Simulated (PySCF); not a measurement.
# Timings for C4H5FO2: KT3 and PBE0

C4H5FO2 (SMILES C=CC(F)C(=O)O) has 12 atoms, and is taken here as neutral and with spin multiplicity 1. An NMR calculation at the PBE0/pcSseg-1 level (144 basis functions) needed 17 s in PySCF, on 1 thread of an Intel Xeon Platinum 8488C (Sapphire Rapids). Every run below took under a minute.

Neighbour distances include: C–F 1.37 Å, C–O 1.20 to 1.33 Å, C–C 1.32 to 1.53 Å, O–H 0.97 Å. NMR calculations, computed with PySCF 2.14.0 (with in-house routines). Settings: pcSseg-1 (144 functions); density fitting.
- KT3 (also field gradients and a triplet excitation): 23 s on 1 thread of an Arm Neoverse V2; mean C shielding 59.1 ppm, mean H shielding 26.02 ppm, HOMO–LUMO gap 4.87 eV
- PBE0 (also fields on a grid): 17 s on 1 thread of an Intel Xeon Platinum 8488C (Sapphire Rapids); mean C shielding 51.5 ppm, mean H shielding 25.74 ppm, HOMO–LUMO gap 7.20 eV

No cost ratio is given, since the runs differ in hardware and settings.

Times are wall-clock times, each measured once on a host shared with other jobs, which makes it rough. Results belong to these settings; their convergence is not shown here.
